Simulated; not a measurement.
# How long does PBE0 take for C3H11BSe?

C3H11BSe (SMILES C[B-](C)(C)[SeH2+]) has 16 atoms, and is taken here as neutral and with spin multiplicity 1. A geometry optimisation at the PBE0-D4/def2-TZVP level (238 basis functions) needed 51 s, on 4 threads of an Intel Xeon Platinum 8488C (Sapphire Rapids).

Neighbour distances at the start: B–Se 2.46 Å, B–C 1.60 to 1.61 Å, Se–H 1.49 Å, C–H 1.11 to 1.12 Å. Geometry optimisation, computed with an electronic-structure code. Settings: def2-TZVP (238 functions). PBE0-D4 took 51 s on 4 threads of an Intel Xeon Platinum 8488C (Sapphire Rapids). Result: energy −2546.93641 hartree, dipole 0.93 D.

Neighbour distances at the start: B–Se 2.02 Å, B–C 1.56 to 1.59 Å, Se–H 1.52 Å, C–H 1.07 to 1.17 Å. Geometry optimisation, run with an electronic-structure code. Settings: def2-SVP (143 functions). PBE-D4 took 10 s on 4 threads of an Intel Xeon Platinum 8488C (Sapphire Rapids). Result: energy −2546.37153 hartree, dipole 2.24 D.

The PBE0-D4/def2-TZVP run was launched with `dft run in.yaml --threads 4 --pin off --events-out ev --progress --plain --max-ram 11315MiB`.

Each time is the wall time of a single run on a host shared with other jobs, which makes it rough. The program was a development build of December 2026, and later builds may differ in speed. Unless noted, its times include a search for a lower state from other starts. The results hold for the settings shown, and need not be converged.
